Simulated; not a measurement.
# C2H5AlClF at 2 levels of theory: results, times and hardware

C2H5AlClF (SMILES [CH3][AlH-]1[Cl+][CH]1F) has 10 atoms, and is taken here as neutral and with spin multiplicity 1. A run at the r²SCAN-D4/def2-SVP level (103 basis functions) took 1.2 s, on 2 threads of an Intel Xeon Platinum 8488C (Sapphire Rapids). Every run below took under ten seconds.

Neighbour distances include: Al–Cl 2.24 Å, C–Cl 1.87 Å, Al–C 1.98 to 2.05 Å, C–F 1.36 Å. Single points, computed with an electronic-structure code. Each one ran with 2 threads of an Intel Xeon Platinum 8488C (Sapphire Rapids).
- r²SCAN-D4 (def2-SVP, 103 functions; no search from other starts): 1.2 s; energy −881.16986 hartree, HOMO–LUMO gap 5.70 eV
- HF (STO-3G, 38 functions): 0.16 s; energy −869.37326 hartree

No ratio is drawn from the two times, since the runs differ in settings.

The r²SCAN-D4/def2-SVP run was launched with `dft run input.yaml --threads 2 --pin off --max-ram 5220MiB --events-out events.jsonl --progress --plain --runs-dir runs`.

Times are wall-clock times, each measured once on a shared host, where other jobs can slow it. The times of the program are those of a development build of December 2026. Unless noted, its times include a search for a lower state from other starts. The results hold for the settings shown, and need not be converged.
